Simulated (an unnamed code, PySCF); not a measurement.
# CH2ClNOSn: results and run times by method

CH2ClNOSn (SMILES O=C=[N][SnH2][Cl]) has 7 atoms, and is taken here as neutral and with spin multiplicity 1. A run at the CCSD(T)/def2-mTZVP level (126 basis functions) took 77 s in the unnamed code, on 1 thread of an Intel Xeon at 2.5 GHz (Skylake/Cascade Lake).

Neighbour distances include: Sn–Cl 2.32 Å, Sn–N 2.01 Å, C–O 1.16 Å, C–N 1.20 Å. Single points, run with the unnamed code. Settings: def2-mTZVP (126 functions); core potential. Each one ran with 1 thread of an Intel Xeon at 2.5 GHz (Skylake/Cascade Lake).
- HF: 5.1 s; energy −841.31856 hartree, HOMO–LUMO gap 13.70 eV
- CCSD(T) (12 frozen orbitals): 77 s; energy −842.12868 hartree, correlation energy −0.81010 hartree

On like hardware and at like settings, CCSD(T) took about 15 times as long as HF.

The geometry is the same as above. Single point, run with PySCF 2.14.0. Settings: ccECP-cc-pVTZ (173 functions); core potential. MP2 result: energy −51.12403 hartree, correlation energy −0.86429 hartree.

The CCSD(T)/def2-mTZVP run was launched with `dft run in.yaml --threads 1 --pin off --max-ram 2610MiB --events-out events.jsonl --progress --plain --runs-dir runs`.

Times are wall-clock times, each measured once on a shared host, where other jobs can slow it. The unnamed code was a development build of December 2026, and later builds may differ in speed. Unless noted, its times include a search for a lower state from other starts. The results hold for the settings shown, and need not be converged.
